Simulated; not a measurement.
# The cost of calculations on C2H10AlBSi

C2H10AlBSi (SMILES B[CH2][AlH][SiH2]C) has 15 atoms, and is taken here as neutral and with spin multiplicity 1. A run at the CCSD(T)/def2-TZVPP level (317 basis functions) finished in 16 min, on 4 threads of an Arm Neoverse V1.

Neighbour distances include: Al–Si 2.45 Å, Si–C 1.88 Å, Al–C 2.00 Å, B–C 1.51 Å. Single points, run with an electronic-structure code. Hardware for each run: 4 threads of an Arm Neoverse V1.

| Method | Basis | Energy (hartree) | Correlation energy (hartree) | HOMO–LUMO gap (eV) | Dipole (D) | Wall time | Notes |
| --- | --- | --- | --- | --- | --- | --- | --- |
| LDA | def2-TZVPP (317 functions) | −635.72652 | – | 3.15 | – | 1.9 s |  |
| revPBE-D4 | def2-TZVPP (317 functions) | −638.92499 | – | 3.37 | – | 3.0 s |  |
| B97M-V | def2-TZVPP (317 functions) | −638.92823 | – | 3.69 | – | 14 s |  |
| r²SCAN-D4 | def2-TZVPP (317 functions) | −638.91763 | – | 3.75 | 1.33 | 7.0 s | also forces |
| HSE06-D4 | def2-TZVPP (317 functions) | −638.65119 | – | 4.38 | – | 5.0 s |  |
| PBE0-D4 | def2-TZVPP (317 functions) | −638.67230 | – | 5.14 | – | 4.6 s |  |
| r²SCAN0-D4 | def2-TZVPP (317 functions) | −638.90508 | – | 5.40 | – | 7.0 s |  |
| B2PLYP | def2-TZVPP (317 functions) | −638.69053 | – | – | – | 8.5 s | 13 frozen orbitals |
| MP2 | def2-QZVPP (611 functions) | −637.86768 | −0.70851 | – | – | 38 s | 13 frozen orbitals |
| RPA@PBE | def2-TZVPP (317 functions) | −638.31095 | −1.23097 | – | – | 8.0 s | 13 frozen orbitals |
| CCSD(T) | def2-TZVPP (317 functions) | −637.90371 | −0.76551 | – | – | 16 min | 13 frozen orbitals |

At the same numerical settings on the same kind of machine, B2PLYP/def2-TZVPP took about 4.5 times as long as LDA/def2-TZVPP, RPA@PBE/def2-TZVPP about 4.2 times and CCSD(T)/def2-TZVPP about 500 times. No ratio to LDA/def2-TZVPP is drawn for r²SCAN-D4/def2-TZVPP or MP2/def2-QZVPP, since the runs differ in settings.

The CCSD(T)/def2-TZVPP run was launched with `dft run in.yaml --threads 4 --pin off --events-out ev --progress --plain --max-ram 10444MiB`.

Each time is the wall time of a single run on a host shared with other jobs, which makes it rough. The program was a development build of December 2026, and later builds may differ in speed. Unless noted, its times include a search for a lower state from other starts. The results hold for the settings shown, and need not be converged.
